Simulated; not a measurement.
# SiHOF: results and run times by method

SiHOF has 4 atoms, and is taken here as neutral and with spin multiplicity 1. A run at the CCSD(T)/def2-TZVPP level (118 basis functions) finished in 5.5 s, on 2 threads of an Arm Neoverse V2. Every run below took under ten seconds.

Neighbour distances: Si–O 1.66 Å, O–F 1.45 Å, Si–H 1.52 Å. Single points, run with an electronic-structure code. Settings: def2-TZVPP (118 functions). Each run used 2 threads of an Arm Neoverse V2.
- PBE-D4: 0.70 s; energy −464.80104 hartree
- r²SCAN-D4: 1.4 s; energy −465.00139 hartree
- B3LYP-D4: 0.75 s; energy −465.13294 hartree
- PBE0-D4: 0.85 s; energy −464.80611 hartree, HOMO–LUMO gap 4.94 eV
- ωB97M-V: 2.7 s; energy −465.04365 hartree
- CCSD(T) (7 frozen orbitals): 5.5 s; energy −464.38107 hartree, correlation energy −0.64034 hartree

On like hardware and at like settings, ωB97M-V took about 1.9 times as long as r²SCAN-D4, and CCSD(T) about 3.8 times. No ratio to r²SCAN-D4 is drawn for B3LYP-D4 or PBE0-D4, because of a very short run.

The CCSD(T) run was launched with `dft run in.yaml --threads 2 --pin off --events-out ev --progress --plain --max-ram 4352MiB`.

Each time is the wall time of a single run on a shared host, where other jobs can slow it. The program was a development build of December 2026, and later builds may differ in speed. Unless noted, its times include a search for a lower state from other starts. Results belong to these settings; their convergence is not shown here.
